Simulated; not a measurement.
# C2H7ClSe: results and run times by method

C2H7ClSe has 11 atoms, and is taken here as neutral and with spin multiplicity 1. A geometry optimisation at the PBE0-D4/def2-SVPD level (164 basis functions) took 3.3 min, on 1 thread of an Arm Neoverse N1. Every run below took under five minutes.

Neighbour distances at the start: C–Se 1.96 Å, Cl–H 1.37 Å, C–H 1.10 to 1.11 Å. No bond of normal length joins HCl and C2H6Se, which come within 2.11 Å. Geometry optimisations, run with an electronic-structure code. Settings: def2-SVPD (164 functions).

| Method | Energy (hartree) | Dipole (D) | Wall time | Hardware |
| --- | --- | --- | --- | --- |
| PBE-D4 | −2941.04344 | 3.57 | 49 s | 1 thread, Intel Xeon Platinum 8259CL (Cascade Lake) |
| BHLYP-D4 | −2941.63705 | 2.80 | 2.4 min | 1 thread, Intel Xeon Platinum 8259CL (Cascade Lake) |
| PBE0-D4 | −2941.17316 | 3.26 | 3.3 min | 1 thread, Arm Neoverse N1 |

No ratio to PBE-D4 is drawn for BHLYP-D4 or PBE0-D4, because of different hardware or possibly different numbers of steps.

The PBE0-D4 run was launched with `dft run input.yaml --threads 1 --pin off --max-ram 2560MiB --backend cpu --events-out ev --progress --plain --runs-dir out`.

Times are wall-clock times, each measured once on a shared host, where other jobs can slow it. The program was a development build of December 2026, and later builds may differ in speed. Unless noted, its times include a search for a lower state from other starts. The results hold for the settings shown, and need not be converged.
